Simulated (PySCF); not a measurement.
# Timings for Mg3S3: PBE, MP2 and more

Mg3S3 has 6 atoms, and is taken here as neutral and with spin multiplicity 1. A run at the MP2/6-311+G** level (180 basis functions) needed 2.5 min in PySCF, on 1 thread of an Intel Xeon at 2.7 GHz.

Neighbour distances: Mg–S 2.31 Å, Mg–Mg 3.24 Å. Single points with forces, run with PySCF 2.14.0. Each run used 1 thread of an Intel Xeon at 2.7 GHz.

| Method | Basis | Energy (hartree) | Correlation energy (hartree) | HOMO–LUMO gap (eV) | Wall time | Notes |
| --- | --- | --- | --- | --- | --- | --- |
| PBE | cc-pVDZ (108 functions) | −1794.20967 | – | 2.74 | 57 s |  |
| TPSS | def2-TZVP (207 functions) | −1795.25123 | – | 3.12 | 4.2 min |  |
| HF | def2-SVP (108 functions) | −1791.12487 | – | 9.27 | 19 s |  |
| PBE0 | def2-SVP (108 functions) | −1793.77791 | – | 4.55 | 42 s |  |
| TPSSh | cc-pVDZ (108 functions) | −1795.18664 | – | 3.73 | 68 s |  |
| MP2 | 6-311+G** (180 functions) | −1792.53856 | −0.80389 | – | 2.5 min | 18 frozen orbitals |

On like hardware and at like settings, TPSSh/cc-pVDZ took about 1.2 times as long as PBE/cc-pVDZ. No ratio to PBE/cc-pVDZ is drawn for TPSS/def2-TZVP, PBE0/def2-SVP or MP2/6-311+G**, since the runs differ in settings.

The MP2/6-311+G** run was launched with `OMP_NUM_THREADS=1 python job.py`.

Each time is the wall time of a single run on a shared host, where other jobs can slow it. The results hold for the settings shown, and need not be converged.
